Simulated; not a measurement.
Timings for GaSiH4Cl3: PBE, CCSD(T) and more

GaSiH4Cl3 has 9 atoms, and is taken here as neutral and with spin multiplicity 1. A run at the CCSD(T)/def2-TZVPP level (272 basis functions) needed 3.2 min, on 8 threads of an Arm Neoverse V1. Every run below took under five minutes.

Neighbour distances: Ga–Cl 2.15 to 2.79 Å, Ga–Si 2.39 Å, Cl–H 1.29 Å, Si–H 1.48 to 1.49 Å. The geometry need not be a minimum. Single points, run with an electronic-structure code. Each one ran with 8 threads of an Arm Neoverse V1.

Method     Basis                       Energy (hartree)  Correlation energy (hartree)  HOMO–LUMO gap (eV)  Wall time  Notes
BLYP-D4    def2-TZVPP (272 functions)  −3597.59839       –                             –                   1.9 s
PBE-D4     def2-TZVPP (272 functions)  −3596.52674       –                             –                   1.9 s
B97M-V     def2-TZVPP (272 functions)  −3596.73201       –                             –                   8.0 s
r²SCAN-D4  def2-TZVPP (272 functions)  −3597.40653       –                             –                   4.0 s
HF         STO-3G (58 functions)       −3552.68652       –                             –                   0.25 s
B3LYP-D4   def2-TZVPP (272 functions)  −3597.66648       –                             –                   3.1 s
PBE0-D4    def2-TZVPP (272 functions)  −3596.70913       –                             6.89                3.8 s
ωB97M-V    def2-TZVPP (272 functions)  −3597.32811       –                             –                   9.0 s
B2PLYP     def2-TZVPP (272 functions)  −3596.65151       –                             –                   5.0 s      29 frozen orbitals
MP2        def2-QZVPP (489 functions)  −3594.52738       −1.24921                      –                   18 s       29 frozen orbitals
RPA@PBE    def2-TZVPP (272 functions)  −3594.66579       −1.55909                      –                   4.2 s      29 frozen orbitals
CCSD(T)    def2-TZVPP (272 functions)  −3594.23201       −1.04075                      –                   3.2 min    29 frozen orbitals

With matching settings and hardware, B2PLYP/def2-TZVPP took about 2.7 times as long as PBE-D4/def2-TZVPP, RPA@PBE/def2-TZVPP about 2.3 times and CCSD(T)/def2-TZVPP about 100 times. No ratio to PBE-D4/def2-TZVPP is drawn for MP2/def2-QZVPP, since the runs differ in settings.

The CCSD(T)/def2-TZVPP run was launched with:
    dft run in.yaml --threads 8 --pin off --events-out ev --progress --plain --max-ram 19148MiB

Times are wall-clock times, each measured once on a host shared with other jobs, which makes it rough. The program was a development build of December 2026, and later builds may differ in speed. Unless noted, its times include a search for a lower state from other starts. Results belong to these settings; their convergence is not shown here.
